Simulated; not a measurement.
# LuAs at 2 levels of theory: results, times and hardware

The system is a slab of composition LuAs. A run at the r²SCAN level (2 atoms, 9×9×1 k mesh) needed 38 s, on 2 threads of an Arm Neoverse V1. Every run below took under a minute.

Cell: 2 atoms, edges of 4.599, 4.599 and 28.000 Å, angles of 90°, 90° and 120°. Single points with forces, stress, bands on a path, populations and fields on a grid, computed with an electronic-structure code. Settings: a 9×9×1 k mesh; no spin polarisation.

| Method | Basis | Gap (eV) | Wall time | Hardware | Notes |
| --- | --- | --- | --- | --- | --- |
| PBE-D3(BJ) | PAW, 420 eV | 1.66 | 52 s | 2 threads, Intel Xeon Platinum 8375C (Ice Lake) | also DOS and Bader charges |
| r²SCAN | PAW, 500 eV | 2.13 | 38 s | 2 threads, Arm Neoverse V1 |  |

No ratio is drawn from the two times, since the runs differ in hardware and settings.

The r²SCAN run was launched with `dft run input.yaml --threads 2 --pin off --max-ram 5632MiB --backend cpu --events-out ev --progress --plain --runs-dir out`.

Each time is the wall time of a single run on a host shared with other jobs, which makes it rough. The program was a development build of December 2026, and later builds may differ in speed. Gaps lie between the cell's highest filled and lowest empty level on the k mesh. Results belong to these settings; their convergence is not shown here.
